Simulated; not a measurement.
# Timings for Li16Nb15PO48: PBE, HSE06 and more

The system is a supercell of composition Li16Nb15PO48. A run at the HSE06 level (80 atoms, 1×1×1 k mesh) finished in 12 s, on one NVIDIA H100 GPU and 4 threads of an AMD EPYC 7R13 (Zen 3), building on an earlier run. Every run below took under a minute.

Cell: 80 atoms, edges of 11.101 Å, angles of 55.7°, 10.90 Å³ per atom. Single points with forces, computed with an electronic-structure code. Settings: no spin polarisation. Each one ran with one NVIDIA H100 GPU and 4 threads of an AMD EPYC 7R13 (Zen 3).
- PBE (plane waves to 420 eV with PAW (an earlier set); 2×2×2 shifted mesh; started from an earlier run; also populations and analysis of states): 12 s; gap 3.09 eV, largest force 0.185 eV/Å
- r²SCAN (plane waves to 500 eV with PAW (an earlier set); 1×1×1 mesh): 8.2 s; gap 3.46 eV, largest force 0.587 eV/Å
- HSE06 (plane waves to 420 eV with PAW (an earlier set); 1×1×1 mesh; started from an earlier run; also populations and analysis of states): 12 s; gap 4.54 eV, largest force 0.979 eV/Å

No ratio to PBE is drawn for r²SCAN or HSE06, since the runs differ in settings.

Times are wall-clock times, each measured once on a host shared with other jobs, which makes it rough. Other jobs may have used the GPU too. The program was a development build of December 2026, and later builds may differ in speed. Gaps lie between the cell's highest filled and lowest empty level on the k mesh. The 1×1×1 mesh is coarse, and a denser one would cost more. Results belong to these settings; their convergence is not shown here.
